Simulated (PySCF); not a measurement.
# C3H2F4Se: results and run times by method

C3H2F4Se (SMILES FCC(=[Se])C(F)(F)F) has 10 atoms, and is taken here as neutral and with spin multiplicity 1. An NMR calculation at the PBE0/pcSseg-1 level (170 basis functions) needed 29 s in PySCF, on 1 thread of an Arm Neoverse V1.

Neighbour distances: C–Se 1.75 Å, C–F 1.33 to 1.36 Å, C–C 1.49 to 1.50 Å, C–H 1.10 Å. NMR calculations, run with PySCF 2.14.0 (with in-house routines). Settings: density fitting. Each one ran with 1 thread of an Arm Neoverse V1.
- LDA (def2-SVP, 140 functions): 16 s; mean C shielding 33.3 ppm, mean H shielding 24.68 ppm, HOMO–LUMO gap 1.46 eV
- PBE0 (pcSseg-1, 170 functions; also field gradients, a triplet excitation and fields on a grid): 29 s; mean C shielding 24.7 ppm, mean H shielding 25.31 ppm, HOMO–LUMO gap 3.57 eV

No ratio is drawn from the two times, since the runs differ in settings.

Times are wall-clock times, each measured once on a host shared with other jobs, which makes it rough. The results hold for the settings shown, and need not be converged.
